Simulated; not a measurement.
# Timings for C2Si: PBE, CCSD(T) and more

C2Si has 3 atoms, and is taken here as neutral and with spin multiplicity 5, which need not be its ground state. A run at the CCSD(T)/def2-TZVPP level (104 basis functions) needed 3.0 s, on 4 threads of an Arm Neoverse V1, building on an earlier run.

Neighbour distances: Si–C 1.95 Å, C–C 1.33 Å. Single points, computed with an electronic-structure code. Settings: unrestricted; no search from other starts; started from an earlier run. Each one ran with 4 threads of an Arm Neoverse V1.

| Method | Basis | Energy (hartree) | Correlation energy (hartree) | Wall time | Notes |
| --- | --- | --- | --- | --- | --- |
| PBE-D4 | def2-TZVP (99 functions) | −365.15371 | – | 0.70 s |  |
| r²SCAN-D4 | def2-TZVP (99 functions) | −365.32902 | – | 1.8 s |  |
| BHLYP-D4 | def2-TZVP (99 functions) | −365.33566 | – | 1.2 s |  |
| LC-ωPBE | def2-TZVP (99 functions) | −365.21253 | – | 1.8 s |  |
| r²SCANh-D4 | def2-TZVP (99 functions) | −365.32109 | – | 1.9 s |  |
| MP2 | def2-TZVP (99 functions) | −364.72525 | −0.32367 | 0.75 s | 7 frozen orbitals |
| RPA@PBE | def2-TZVP (99 functions) | −364.94412 | −0.57982 | 0.95 s | 7 frozen orbitals |
| CCSD(T) | def2-TZVPP (104 functions) | −364.77399 | −0.37234 | 3.0 s | 7 frozen orbitals |

No ratio to PBE-D4/def2-TZVP is drawn for the higher levels, because of different settings or a start from an earlier run.

The CCSD(T)/def2-TZVPP run was launched with `dft run in.yaml --threads 4 --pin off --events-out ev --progress --plain --max-ram 3916MiB`.

Times are wall-clock times, each measured once on a host shared with other jobs, which makes it rough. The times of the program are those of a development build of December 2026. Results belong to these settings; their convergence is not shown here.
